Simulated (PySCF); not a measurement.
# Timings for C10H14N2O5: PBE, B3LYP and more

C10H14N2O5 (SMILES Cc1cn(C2CC(O)C(CO)O2)c(=O)[nH]c1=O) has 31 atoms, and is taken here as neutral and with spin multiplicity 1. An NMR calculation at the B3LYP/pcSseg-1 level (359 basis functions) finished in 3.6 min in PySCF, on 1 thread of an Intel Xeon at 2.3 GHz.

Neighbour distances include: C–O 1.21 to 1.43 Å, C–N 1.37 to 1.46 Å, C–C 1.34 to 1.55 Å, O–H 0.96 to 0.97 Å. NMR calculations, run with PySCF 2.14.0 (with in-house routines). Settings: pcSseg-1 (359 functions); density fitting. Each one ran with 1 thread of an Intel Xeon at 2.3 GHz.
- PBE: 5.4 min; mean C shielding 83.5 ppm, mean H shielding 27.81 ppm, HOMO–LUMO gap 3.48 eV
- B3LYP: 3.6 min; mean C shielding 81.8 ppm, mean H shielding 28.03 ppm, HOMO–LUMO gap 5.44 eV
- PBE0: 3.7 min; mean C shielding 88.3 ppm, mean H shielding 27.92 ppm, HOMO–LUMO gap 5.87 eV

On like hardware and at like settings, PBE0 took about 0.69 times as long as PBE. A ratio under one can come from fewer iterations or a quieter host.

Times are wall-clock times, each measured once on a host shared with other jobs, which makes it rough. The results hold for the settings shown, and need not be converged.
